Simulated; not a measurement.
# GaSiH4OF at 2 levels of theory: results, times and hardware

GaSiH4OF (SMILES O[SiH2][GaH][F]) has 8 atoms, and is taken here as neutral and with spin multiplicity 1. A run at the r²SCAN-D4/def2-SVP level (98 basis functions) finished in 5.7 s, on 1 thread of an Arm Neoverse N1.

Neighbour distances include: Ga–Si 2.40 Å, Ga–F 1.78 Å, Si–O 1.63 Å, Ga–H 1.61 Å. Single points, computed with an electronic-structure code. Each one ran with 1 thread of an Arm Neoverse N1.
- r²SCAN-D4 (def2-SVP, 98 functions; no search from other starts): 5.7 s; energy −2391.29217 hartree, HOMO–LUMO gap 4.58 eV
- HF (STO-3G, 41 functions): 1.1 s; energy −2360.67861 hartree

No cost ratio is given, since the runs differ in settings.

The r²SCAN-D4/def2-SVP run was launched with `dft run input.yaml --threads 1 --pin off --max-ram 2610MiB --events-out events.jsonl --progress --plain --runs-dir runs`.

Times are wall-clock times, each measured once on a shared host, where other jobs can slow it. The program was a development build of December 2026, and later builds may differ in speed. Unless noted, its times include a search for a lower state from other starts. The results hold for the settings shown, and need not be converged.
